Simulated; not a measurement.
# Timings for C3H7NOSi: PBE, CCSD(T) and more

C3H7NOSi (SMILES COC1=N[SiH]1C) has 13 atoms, and is taken here as neutral and with spin multiplicity 1. A run at the CCSD(T)/def2-TZVPP level (295 basis functions) finished in 16 min, on 4 threads of an Arm Neoverse V1.

Neighbour distances include: Si–N 1.78 Å, Si–C 1.77 to 1.85 Å, C–O 1.32 to 1.43 Å, C–N 1.28 Å. Single points, run with an electronic-structure code. Each run used 4 threads of an Arm Neoverse V1.

| Method | Basis | Energy (hartree) | Correlation energy (hartree) | HOMO–LUMO gap (eV) | Dipole (D) | Wall time | Notes |
| --- | --- | --- | --- | --- | --- | --- | --- |
| PBE-D4 | def2-TZVPP (295 functions) | −537.63016 | – | 4.56 | 1.10 | 3.1 s | also forces |
| r²SCAN-D4 | def2-TZVPP (295 functions) | −537.90922 | – | 5.04 | 1.14 | 6.0 s | also forces |
| B3LYP-D4 | def2-TZVPP (295 functions) | −538.11093 | – | 6.25 | 1.20 | 6.0 s | also forces |
| PBE0-D4 | def2-TZVPP (295 functions) | −537.66880 | – | 6.68 | – | 3.8 s |  |
| ωB97X-V | def2-TZVPP (295 functions) | −537.94733 | – | 11.04 | – | 10 s |  |
| B2PLYP | def2-TZVPP (295 functions) | −537.75043 | – | – | – | 8.0 s | 10 frozen orbitals |
| MP2 | def2-QZVPP (565 functions) | −537.13532 | −1.12362 | – | – | 36 s | 10 frozen orbitals |
| CCSD(T) | def2-TZVPP (295 functions) | −537.12820 | −1.13710 | – | – | 16 min | 10 frozen orbitals |

At the same numerical settings on the same kind of machine, r²SCAN-D4/def2-TZVPP took about 1.9 times as long as PBE-D4/def2-TZVPP, and B3LYP-D4/def2-TZVPP about 1.9 times. No ratio to PBE-D4/def2-TZVPP is drawn for the other higher levels, since the runs differ in settings.

The CCSD(T)/def2-TZVPP run was launched with `dft run in.yaml --threads 4 --pin off --events-out ev --progress --plain --max-ram 10444MiB`.

Each time is the wall time of a single run on a host shared with other jobs, which makes it rough. The program was a development build of December 2026, and later builds may differ in speed. Unless noted, its times include a search for a lower state from other starts. The results hold for the settings shown, and need not be converged.
